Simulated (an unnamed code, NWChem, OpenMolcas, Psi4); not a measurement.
SiBrCl3 at 17 levels of theory: results, times and hardware

SiBrCl3 (SMILES Cl[Si](Cl)(Cl)Br) has 5 atoms, and is taken here as neutral and with spin multiplicity 1. A run at the CCSDTQ/STO-3G level (54 basis functions) needed 92 s in the unnamed code, on 1 thread of an Arm Neoverse V1.

Neighbour distances: Si–Br 2.19 Å, Si–Cl 2.02 Å. Single points, computed with the unnamed code.

Method    Basis                   Energy (hartree)  Correlation energy (hartree)  HOMO–LUMO gap (eV)  Wall time  Hardware                   Notes
PBE       cc-pVDZ (99 functions)  −4243.32574       –                             5.84                14 s       1 thread, Arm Neoverse V2
SVWN5     cc-pVDZ (99 functions)  −4235.29048       –                             5.72                8.7 s      1 thread, Arm Neoverse V2
r²SCAN    cc-pVDZ (99 functions)  −4244.30125       –                             6.53                34 s       1 thread, Arm Neoverse V2
HF        cc-pVDZ (99 functions)  −4240.02809       –                             15.21               8.1 s      1 thread, Arm Neoverse V2
B3LYP     cc-pVDZ (99 functions)  −4244.50475       –                             7.60                20 s       1 thread, Arm Neoverse V2
PBE0      cc-pVDZ (99 functions)  −4243.56060       –                             8.15                19 s       1 thread, Arm Neoverse V2
ωB97M-V   cc-pVDZ (99 functions)  −4244.21320       –                             12.43               2.2 min    1 thread, Arm Neoverse V2
B2PLYP    cc-pVDZ (99 functions)  −4243.43386       –                             –                   28 s       1 thread, Arm Neoverse V2  29 frozen orbitals
MP2       cc-pVDZ (99 functions)  −4240.64413       −0.61603                      –                   9.6 s      1 thread, Arm Neoverse V2  29 frozen orbitals
RPA@PBE   cc-pVDZ (99 functions)  −4240.95110       −0.96475                      –                   23 s       1 thread, Arm Neoverse V2  29 frozen orbitals
CCSD(T)   cc-pVDZ (99 functions)  −4240.70069       −0.67260                      –                   38 s       1 thread, Arm Neoverse V2  29 frozen orbitals
CCSDT     STO-3G (54 functions)   −4194.27504       −0.06532                      –                   2.0 s      1 thread, Arm Neoverse V1  29 frozen orbitals
CCSDT(Q)  STO-3G (54 functions)   −4194.27501       −0.06529                      –                   2.6 s      1 thread, Arm Neoverse V1  29 frozen orbitals
CCSDTQ    STO-3G (54 functions)   −4194.27501       −0.06529                      –                   92 s       1 thread, Arm Neoverse V1  29 frozen orbitals

On like hardware and at like settings, ωB97M-V/cc-pVDZ took about 9.6 times as long as PBE/cc-pVDZ, MP2/cc-pVDZ about 0.71 times and RPA@PBE/cc-pVDZ about 1.7 times. A ratio under one can come from fewer iterations or a quieter host. No ratio to PBE/cc-pVDZ is drawn for some of the others, since the runs differ in hardware or settings. MP2/cc-pVDZ gives 92 % of the correlation energy of CCSD(T)/cc-pVDZ.

The geometry is the same as above. Single points, computed with Psi4 1.11. Settings: cc-pVDZ (99 functions).

Method   Energy (hartree)  Correlation energy (hartree)  HOMO–LUMO gap (eV)  Dipole (D)  Hardware                                               Notes
PBE      −4243.32574       –                             5.84                0.18        1 thread, Intel Xeon 6975P-C (Granite Rapids)
M06-L    −4244.32059       –                             6.50                0.32        1 thread, Intel Xeon Platinum 8375C (Ice Lake)
HF       −4240.02809       –                             15.21               0.17        1 thread, Intel Xeon Platinum 8375C (Ice Lake)
ωB97M-V  −4244.21321       –                             12.43               0.15        1 thread, Intel Xeon 6975P-C (Granite Rapids)
B2PLYP   −4243.43397       –                             –                   –           1 thread, Intel Xeon 6975P-C (Granite Rapids)          29 frozen orbitals; density fitting for correlation
MP2      −4240.64413       −0.61603                      –                   –           1 thread, Intel Xeon Platinum 8375C (Ice Lake)         29 frozen orbitals
MP3      −4240.68446       −0.65637                      –                   –           1 thread, Intel Xeon Platinum 8488C (Sapphire Rapids)  29 frozen orbitals
CCSD     −4240.68513       −0.65703                      –                   –           1 thread, Intel Xeon Platinum 8488C (Sapphire Rapids)  29 frozen orbitals

No ratio to PBE is drawn for the higher levels, since the runs differ in hardware or settings. MP2 gives 94 % of the correlation energy of CCSD.

The geometry is the same as above. Single points, run with NWChem 7.3.0. Settings: cc-pVDZ (99 functions).

Method   Energy (hartree)  Correlation energy (hartree)  HOMO–LUMO gap (eV)  Dipole (D)  Hardware                                               Notes
PBE      −4243.32574       –                             5.84                0.18        1 thread, Intel Xeon Platinum 8488C (Sapphire Rapids)  also forces
M06-L    −4244.32056       –                             6.50                0.32        1 thread, Intel Xeon Platinum 8259CL (Cascade Lake)    also forces
PBE0     −4243.56060       –                             –                   –           1 thread, Intel Xeon Platinum 8259CL (Cascade Lake)    also forces
B2PLYP   −4243.43386       –                             –                   –           1 thread, Intel Xeon Platinum 8259CL (Cascade Lake)    29 frozen orbitals
MP2      −4240.64413       −0.61603                      –                   –           1 thread, Intel Xeon Platinum 8488C (Sapphire Rapids)  29 frozen orbitals; also forces
CCSD(T)  −4240.70069       −0.67260                      –                   –           1 thread, Intel Xeon Platinum 8488C (Sapphire Rapids)  29 frozen orbitals

MP2 gives 92 % of the correlation energy of CCSD(T).

The geometry is the same as above. Single points, run with OpenMolcas 26.06. Settings: cc-pVDZ (99 functions). Each run used 1 thread of an Intel Xeon Platinum 8488C (Sapphire Rapids).

Method   Energy (hartree)  Correlation energy (hartree)  HOMO–LUMO gap (eV)  Dipole (D)  Notes
PBE      −4243.32574       –                             5.84                0.18        also forces
r²SCAN   −4244.30125       –                             6.53                0.16        also forces
HF       −4240.02809       –                             15.21               0.17        also forces
B3LYP    −4244.50474       –                             7.60                0.19        also forces
B2PLYP   −4243.43385       –                             –                   –           29 frozen orbitals
MP2      −4240.64413       −0.61603                      –                   –           29 frozen orbitals
CCSD(T)  −4240.70069       −0.67260                      –                   –           29 frozen orbitals; Cholesky decomposition

The CCSDTQ/STO-3G run was launched with:
    dft run run.yaml --threads 1 --pin off --max-ram 3480MiB --events-out events.jsonl --progress --plain --runs-dir runs

Each time is the wall time of a single run on a shared host, where other jobs can slow it. The unnamed code was a development build of December 2026, and later builds may differ in speed. Unless noted, its times include a search for a lower state from other starts. Results belong to these settings; their convergence is not shown here.
